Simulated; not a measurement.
# C5H11NS: results and run times by method

C5H11NS (SMILES CCCC=C(N)S) has 18 atoms, and is taken here as neutral and with spin multiplicity 1. A run at the CCSD(T)/def2-SVP level (157 basis functions) needed 95 s, on 2 threads of an Arm Neoverse V2. Every run below took under five minutes.

Neighbour distances include: C–S 1.79 Å, C–N 1.39 Å, C–C 1.35 to 1.54 Å, S–H 1.36 Å. Single points, run with an electronic-structure code. Each one ran with 2 threads of an Arm Neoverse V2.
- MP2 (def2-TZVPP, 382 functions; 11 frozen orbitals): 24 s; energy −649.05549 hartree, correlation energy −1.24600 hartree
- CCSD(T) (def2-SVP, 157 functions; 11 frozen orbitals): 95 s; energy −648.51707 hartree, correlation energy −1.12297 hartree

No ratio is drawn from the two times, since the runs differ in settings.

Another geometry was used too. Neighbour distances include: C–S 1.79 Å, C–N 1.39 Å, C–C 1.33 to 1.53 Å, S–H 1.33 Å. Single point, run with an electronic-structure code. Settings: def2-SVP (157 functions); no search from other starts. r²SCAN-D4 took 4.8 s on 2 threads of an Arm Neoverse V2. Result: energy −649.59296 hartree, HOMO–LUMO gap 4.99 eV.

The CCSD(T)/def2-SVP run was launched with `dft run input.yaml --threads 2 --pin off --max-ram 5220MiB --events-out events.jsonl --progress --plain --runs-dir runs`.

Each time is the wall time of a single run on a host shared with other jobs, which makes it rough. The program was a development build of December 2026, and later builds may differ in speed. Unless noted, its times include a search for a lower state from other starts. The results hold for the settings shown, and need not be converged.
